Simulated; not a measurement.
# The cost of calculations on LiBF3

LiBF3 has 5 atoms, and is taken here with a charge of +1 and with spin multiplicity 1. A run at the CCSD(T)/def2-TZVPPD level (179 basis functions) finished in 40 s, on 2 threads of an Intel Xeon Platinum 8259CL (Cascade Lake). Every run below took under a minute.

Neighbour distances: B–F 1.29 to 1.37 Å, Li–F 1.82 Å. Single points, run with an electronic-structure code. Each one ran with 2 threads of an Intel Xeon Platinum 8259CL (Cascade Lake).

| Method | Basis | Energy (hartree) | Correlation energy (hartree) | HOMO–LUMO gap (eV) | Wall time | Notes |
| --- | --- | --- | --- | --- | --- | --- |
| BLYP-D4 | def2-TZVPPD (179 functions) | −331.99229 | – | – | 2.0 s |  |
| PBE-D4 | def2-TZVPPD (179 functions) | −331.67047 | – | – | 1.8 s |  |
| B97M-V | def2-TZVPPD (179 functions) | −331.94942 | – | – | 5.5 s |  |
| r²SCAN-D4 | def2-TZVPPD (179 functions) | −331.87936 | – | – | 2.8 s |  |
| HF | STO-3G (25 functions) | −325.89793 | – | – | 0.15 s |  |
| B3LYP-D4 | def2-TZVPPD (179 functions) | −332.03100 | – | – | 2.6 s |  |
| PBE0-D4 | def2-TZVPPD (179 functions) | −331.68011 | – | 11.39 | 2.3 s |  |
| ωB97M-V | def2-TZVPPD (179 functions) | −331.93700 | – | – | 7.0 s |  |
| B2PLYP | def2-TZVPPD (179 functions) | −331.84142 | – | – | 4.5 s | 4 frozen orbitals |
| MP2 | def2-QZVPPD (296 functions) | −331.56370 | −0.94296 | – | 9.5 s | 4 frozen orbitals |
| CCSD(T) | def2-TZVPPD (179 functions) | −331.50364 | −0.89784 | – | 40 s | 4 frozen orbitals |

At the same numerical settings on the same kind of machine, ωB97M-V/def2-TZVPPD took about 4.0 times as long as PBE-D4/def2-TZVPPD, B2PLYP/def2-TZVPPD about 2.6 times and CCSD(T)/def2-TZVPPD about 23 times. No ratio to PBE-D4/def2-TZVPPD is drawn for MP2/def2-QZVPPD, since the runs differ in settings.

The CCSD(T)/def2-TZVPPD run was launched with `dft run in.yaml --threads 2 --pin off --events-out ev --progress --plain --max-ram 5222MiB`.

Times are wall-clock times, each measured once on a shared host, where other jobs can slow it. The times of the program are those of a development build of December 2026. Unless noted, its times include a search for a lower state from other starts. Results belong to these settings; their convergence is not shown here.
